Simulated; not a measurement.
CH5GaO: results and run times by method

CH5GaO has 8 atoms, and is taken here as neutral and with spin multiplicity 1. A geometry optimisation at the PBE0-D4/def2-TZVP level (140 basis functions) finished in 33 s, on 2 threads of an Intel Xeon Platinum 8259CL (Cascade Lake).

Neighbour distances at the start: Ga–O 1.66 Å, Ga–C 2.42 Å, Ga–H 1.57 to 1.87 Å, C–H 1.01 to 1.11 Å. Geometry optimisation, run with an electronic-structure code. Settings: def2-TZVP (140 functions). PBE0-D4 took 33 s on 2 threads of an Intel Xeon Platinum 8259CL (Cascade Lake). Result: energy −2040.81706 hartree, dipole 4.47 D.

Neighbour distances at the start: Ga–O 1.79 Å, Ga–C 1.96 Å, Ga–H 1.53 to 1.56 Å, C–H 0.89 to 1.09 Å. Geometry optimisation, computed with an electronic-structure code. Settings: def2-SVP (85 functions). PBE-D4 took 24 s on 2 threads of an Intel Xeon Platinum 8259CL (Cascade Lake). Result: energy −2040.39172 hartree, dipole 3.78 D.

The PBE0-D4/def2-TZVP run was launched with:
    dft run in.yaml --threads 2 --pin off --events-out ev --progress --plain --max-ram 4352MiB

Each time is the wall time of a single run on a host shared with other jobs, which makes it rough. The program was a development build of December 2026, and later builds may differ in speed. Unless noted, its times include a search for a lower state from other starts. The results hold for the settings shown, and need not be converged.
